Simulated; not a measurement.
# How long does r²SCAN take for CaHgO2?

The system is a crystal of composition CaHgO2. A relaxation of cell and atoms at the r²SCAN level (4 atoms, 9×9×9 k mesh) took 63 s, on 1 thread of an Arm Neoverse V2. Every run below took under five minutes.

Starting cell: 4 atoms, space group R-3m, edges of 6.595 Å, angles of 31.6°, 17.46 Å³ per atom. Relaxations of cell and atoms, run with an electronic-structure code. Settings: a 9×9×9 k mesh; no spin polarisation.
- PBE (plane waves to 420 eV with PAW): 54 s on 1 thread of an Arm Neoverse V1; relaxed volume 17.89 Å³/atom, gap 2.31 eV
- r²SCAN (plane waves to 500 eV with PAW): 63 s on 1 thread of an Arm Neoverse V2; relaxed volume 17.24 Å³/atom, gap 2.84 eV

No cost ratio is given, since the runs differ in hardware and settings.

The r²SCAN run was launched with `dft run input.yaml --threads 1 --pin off --max-ram 2560MiB --backend cpu --events-out ev --progress --plain --runs-dir out`.

Times are wall-clock times, each measured once on a shared host, where other jobs can slow it. The program was a development build of December 2026, and later builds may differ in speed. Gaps are read on the k mesh, which can miss the band edges. The results hold for the settings shown, and need not be converged.
